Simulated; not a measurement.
Timings for C2H2FZn: HF and r²SCAN

C2H2FZn (SMILES C=[C][Zn][F]) has 6 atoms, and is taken here as neutral and with spin multiplicity 2. A run at the r²SCAN-D4/def2-SVP level (83 basis functions) finished in 2.8 s, on 1 thread of an Intel Xeon 6975P-C (Granite Rapids). Every run below took under ten seconds.

Neighbour distances: Zn–F 1.78 Å, Zn–C 1.97 Å, C–C 1.29 Å, C–H 1.08 to 1.09 Å. Single points, computed with an electronic-structure code. Settings: unrestricted. Hardware for each run: 1 thread of an Intel Xeon 6975P-C (Granite Rapids).

Method     Basis                    Energy (hartree)  Wall time  Notes
r²SCAN-D4  def2-SVP (83 functions)  −1956.04115       2.8 s      no search from other starts
HF         STO-3G (35 functions)    −1931.38073       4.8 s

No ratio is drawn from the two times, since the runs differ in settings. ⟨S²⟩ of the unrestricted determinant reaches 2.18, against 0.75 for a pure spin state.

The r²SCAN-D4/def2-SVP run was launched with:
    dft run input.yaml --threads 1 --pin off --max-ram 2610MiB --events-out events.jsonl --progress --plain --runs-dir runs

Each time is the wall time of a single run on a shared host, where other jobs can slow it. The program was a development build of December 2026, and later builds may differ in speed. Unless noted, its times include a search for a lower state from other starts. Results belong to these settings; their convergence is not shown here.
